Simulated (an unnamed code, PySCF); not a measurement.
# What r²SCAN and CCSD(T) cost for C4H6BrF3

C4H6BrF3 (SMILES FC(F)(F)CCCBr) has 14 atoms, and is taken here as neutral and with spin multiplicity 1. A run at the CCSD(T)/def2-SVP level (160 basis functions) finished in 66 s in the unnamed code, on 4 threads of an Arm Neoverse V2.

Neighbour distances: C–Br 1.95 Å, C–F 1.34 Å, C–C 1.50 to 1.52 Å, C–H 1.10 Å. Single points, computed with the unnamed code. Hardware for each run: 4 threads of an Arm Neoverse V2.

| Method | Basis | Energy (hartree) | Correlation energy (hartree) | Wall time | Notes |
| --- | --- | --- | --- | --- | --- |
| MP2 | def2-TZVPP (349 functions) | −3027.61048 | −1.69329 | 9.6 s | 16 frozen orbitals |
| CCSD(T) | def2-SVP (160 functions) | −3026.47093 | −1.41539 | 66 s | 16 frozen orbitals |

No ratio is drawn from the two times, since the runs differ in settings.

Another geometry was used too. Neighbour distances: C–Br 1.96 Å, C–F 1.34 Å, C–C 1.51 to 1.53 Å, C–H 1.09 Å. TDDFT calculation with polarisability, computed with PySCF 2.14.0 (with in-house routines). Settings: def2-SVPD (238 functions); density fitting; PBE0 (6 singlets and 2 triplets). Result: lowest singlet excitation 6.15 eV, HOMO–LUMO gap 7.76 eV.

Another geometry was used too. Neighbour distances: C–Br 1.96 Å, C–F 1.34 Å, C–C 1.52 to 1.53 Å, C–H 1.09 Å. Single point, run with the unnamed code. Settings: def2-SVP (160 functions); no search from other starts. r²SCAN-D4 took 5.4 s on 2 threads of an Intel Xeon at 2.7 GHz. Result: energy −3028.86746 hartree, HOMO–LUMO gap 6.24 eV.

The CCSD(T)/def2-SVP run was launched with `dft run input.yaml --threads 4 --pin off --max-ram 7830MiB --events-out events.jsonl --progress --plain --runs-dir runs`.

Times are wall-clock times, each measured once on a host shared with other jobs, which makes it rough. The unnamed code was a development build of December 2026, and later builds may differ in speed. Unless noted, its times include a search for a lower state from other starts. The results hold for the settings shown, and need not be converged.
